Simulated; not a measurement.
CH3GeLi2: results and run times by method

CH3GeLi2 has 7 atoms, and is taken here with a charge of −1 and with spin multiplicity 3, which need not be its ground state. A run at the CCSD(T)/def2-SVPD level (106 basis functions) finished in 26 s, on 2 threads of an Intel Xeon 6975P-C (Granite Rapids).

Neighbour distances include: Ge–C 1.96 Å, Li–Ge 2.58 to 2.66 Å, Li–C 2.06 to 2.39 Å, Li–Li 2.48 Å. Single points, run with an electronic-structure code. Settings: unrestricted. Each one ran with 2 threads of an Intel Xeon 6975P-C (Granite Rapids).

Method   Basis                        Energy (hartree)  Correlation energy (hartree)  Wall time  Notes
MP2      def2-TZVPPD (186 functions)  −2130.36856       −0.52357                      16 s       10 frozen orbitals
CCSD(T)  def2-SVPD (106 functions)    −2129.98214       −0.45726                      26 s       10 frozen orbitals

No ratio is drawn from the two times, since the runs differ in settings.

The CCSD(T)/def2-SVPD run was launched with:
    dft run input.yaml --threads 2 --pin off --max-ram 4350MiB --events-out events.jsonl --progress --plain --runs-dir runs

Each time is the wall time of a single run on a shared host, where other jobs can slow it. The times of the program are those of a development build of December 2026. Unless noted, its times include a search for a lower state from other starts. Results belong to these settings; their convergence is not shown here.
